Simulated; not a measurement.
# C7H19NSn: results and run times by method

C7H19NSn has 28 atoms, and is taken here as neutral and with spin multiplicity 3, which need not be its ground state. A run at the PBE0-D4/def2-TZVP level (412 basis functions) finished in 4.5 s, on one NVIDIA H100 GPU and 2 threads of an AMD EPYC 7R13 (Zen 3). Every run below took under ten seconds.

Neighbour distances include: Sn–N 2.06 Å, Sn–C 2.17 to 2.18 Å, C–N 1.45 Å, C–C 1.53 Å. Single points, run with an electronic-structure code. Settings: def2-TZVP (412 functions); unrestricted; no search from other starts; density fitting; core potential. Hardware for each run: one NVIDIA H100 GPU and 2 threads of an AMD EPYC 7R13 (Zen 3).
- PBE-D4 (started from an earlier run): 2.8 s; energy −546.73444 hartree
- r²SCAN-D4 (started from an earlier run): 4.0 s; energy −547.05697 hartree
- PBE0-D4: 4.5 s; energy −546.78846 hartree

No ratio to PBE-D4 is drawn for r²SCAN-D4 or PBE0-D4, because of different settings or a start from an earlier run.

The PBE0-D4 run was launched with `dft run in.yaml --threads 2 --pin off --events-out ev --progress --plain --max-ram 32768MiB --backend cuda --devices 0, --max-vram 18GiB`.

Each time is the wall time of a single run on a host shared with other jobs, which makes it rough. Other jobs may have used the GPU too. The program was a development build of December 2026, and later builds may differ in speed. Results belong to these settings; their convergence is not shown here.
